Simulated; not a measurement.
What r²SCAN and PBE0 cost for BeBSiH2OF

BeBSiH2OF (SMILES O=B[SiH2][Be][F]) has 7 atoms, and is taken here as neutral and with spin multiplicity 3, which need not be its ground state. A run at the PBE0/def2-TZVPD level (200 basis functions) needed 89 s, on 2 threads of an Arm Neoverse V1. Every run below took under five minutes.

Neighbour distances include: B–Si 1.99 Å, Be–Si 2.17 Å, B–O 1.20 Å, Be–F 1.39 Å. Single point, run with an electronic-structure code. Settings: def2-TZVPD (200 functions); unrestricted. PBE0 took 89 s on 2 threads of an Arm Neoverse V1. Result: energy −505.03480 hartree.

Another geometry was used too. Neighbour distances include: B–Si 1.95 Å, Be–Si 2.18 Å, B–O 1.19 Å, Be–F 1.38 Å. Single point, computed with an electronic-structure code. Settings: def2-SVP (79 functions); unrestricted; no search from other starts. r²SCAN-D4 took 6.6 s on 2 threads of an Arm Neoverse V1. Result: energy −504.89111 hartree.

The PBE0/def2-TZVPD run was launched with:
    dft run input.yaml --threads 2 --pin off --max-ram 4350MiB --events-out events.jsonl --progress --plain --runs-dir runs

Times are wall-clock times, each measured once on a shared host, where other jobs can slow it. The times of the program are those of a development build of December 2026. Unless noted, its times include a search for a lower state from other starts. Results belong to these settings; their convergence is not shown here.
